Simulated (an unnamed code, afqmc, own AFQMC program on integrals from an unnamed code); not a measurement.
# Timings for Ge2: PBE, full CI and more

Ge2 has 2 atoms, and is taken here as neutral and with spin multiplicity 5, which need not be its ground state. A run at the full CI/cc-pVDZ level (54 basis functions) needed 80 s in the unnamed code, on one NVIDIA H100 GPU and 2 threads of an AMD EPYC 7R13 (Zen 3).

Neighbour distances: Ge–Ge 2.53 Å. Single points, run with the unnamed code.

| Method | Basis | Energy (hartree) | Correlation energy (hartree) | Wall time | Hardware | Notes |
| --- | --- | --- | --- | --- | --- | --- |
| LDA | aug-cc-pVDZ (72 functions) | −4147.51362 | – | 3.3 s | 1 thread, Intel Xeon Platinum 8259CL (Cascade Lake) | unrestricted |
| PBE | aug-cc-pVDZ (72 functions) | −4153.21689 | – | 5.0 s | 1 thread, Intel Xeon Platinum 8259CL (Cascade Lake) | unrestricted |
| r²SCAN | aug-cc-pVDZ (72 functions) | −4153.81510 | – | 9.0 s | 1 thread, Intel Xeon Platinum 8259CL (Cascade Lake) | unrestricted |
| HF | aug-cc-pVDZ (72 functions) | −4150.61157 | – | 8.0 s | 1 thread, Intel Xeon Platinum 8259CL (Cascade Lake) | unrestricted |
| B3LYP | aug-cc-pVDZ (72 functions) | −4153.93167 | – | 8.5 s | 1 thread, Intel Xeon Platinum 8259CL (Cascade Lake) | unrestricted |
| PBE0 | aug-cc-pVDZ (72 functions) | −4153.31934 | – | 5.5 s | 1 thread, Intel Xeon Platinum 8259CL (Cascade Lake) | unrestricted |
| ωB97M-V | aug-cc-pVDZ (72 functions) | −4153.61305 | – | 19 s | 1 thread, Intel Xeon Platinum 8259CL (Cascade Lake) | unrestricted |
| B2PLYP | aug-cc-pVDZ (72 functions) | −4153.00892 | – | 5.5 s | 1 thread, Intel Xeon Platinum 8259CL (Cascade Lake) | 28 frozen orbitals; unrestricted |
| MP2 | cc-pVDZ (54 functions) | −4150.74575 | −0.13682 | 6.0 s | 1 thread, Intel Xeon Platinum 8259CL (Cascade Lake) | 18 frozen orbitals; unrestricted; also forces |
| RPA@PBE | aug-cc-pVDZ (72 functions) | −4150.80926 | −0.22593 | 7.0 s | 1 thread, Intel Xeon Platinum 8259CL (Cascade Lake) | 28 frozen orbitals; unrestricted |
| MRCISD+Q(6,7) | 6-31G (58 functions) | −4150.06963 | – | 14 s | 1 thread, Intel Xeon Platinum 8259CL (Cascade Lake) | frozen core; restricted open-shell |
| CCSD(T) | aug-cc-pVDZ (72 functions) | −4150.75113 | −0.13956 | 22 s | 1 thread, Intel Xeon Platinum 8259CL (Cascade Lake) | 28 frozen orbitals; unrestricted |
| CCSD(T) | aug-cc-pVTZ (118 functions) | −4150.91210 | −0.16188 | 23 s | 1 × NVIDIA H100 + 2 threads, AMD EPYC 7R13 (Zen 3) | 28 frozen orbitals; unrestricted; also forces |
| CCSDT(Q) | aug-cc-pVDZ (72 functions) | −4150.75283 | −0.14126 | 46 s | 1 thread, Intel Xeon Platinum 8259CL (Cascade Lake) | 28 frozen orbitals; unrestricted |

No ratio to PBE/aug-cc-pVDZ is drawn for the higher levels, because of different hardware or settings or searches for a lower state. CCSDT(Q)/aug-cc-pVDZ lies 1.70 millihartree below CCSD(T)/aug-cc-pVDZ.

Another geometry was used too. Neighbour distances: Ge–Ge 2.38 Å. Single point, computed with afqmc (an in-house AFQMC program). Settings: cc-pVTZ (86 functions); unrestricted; 8 correlated electrons; integrals made beforehand. AFQMC/HF (phaseless, with the HF trial state; statistical error 0.76 millihartree), on one NVIDIA H100 GPU and 2 threads of an AMD EPYC 7R13 (Zen 3). Result: energy −4150.90414 hartree.

The geometry is the same as just above. Single points, computed with the unnamed code.

| Method | Basis | Energy (hartree) | Wall time | Hardware | Notes |
| --- | --- | --- | --- | --- | --- |
| PBE | cc-pVTZ (86 functions) | −4153.34535 | 6.5 s | 1 thread, Intel Xeon at 2.5 GHz | unrestricted |
| full CI | STO-3G (36 functions) | −4103.39245 | 7.0 s | 1 thread, Intel Xeon at 2.5 GHz | 28 frozen orbitals; restricted open-shell; also forces |
| full CI | cc-pVDZ (54 functions) | −4150.73905 | 80 s | 1 × NVIDIA H100 + 2 threads, AMD EPYC 7R13 (Zen 3) | 28 frozen orbitals; restricted open-shell |

No ratio to PBE/cc-pVTZ is drawn for full CI/STO-3G or full CI/cc-pVDZ, since the runs differ in hardware or settings.

The full CI/cc-pVDZ run was launched with `dft run in.yaml --threads 2 --pin off --events-out ev --progress --plain --max-ram 24576MiB --backend cuda --devices 0, --max-vram 18GiB`.

Each time is the wall time of a single run on a shared host, where other jobs can slow it. Other jobs may have used the GPU too. The times of the unnamed code are those of a development build of December 2026. Unless noted, its times include a search for a lower state from other starts. The results hold for the settings shown, and need not be converged.
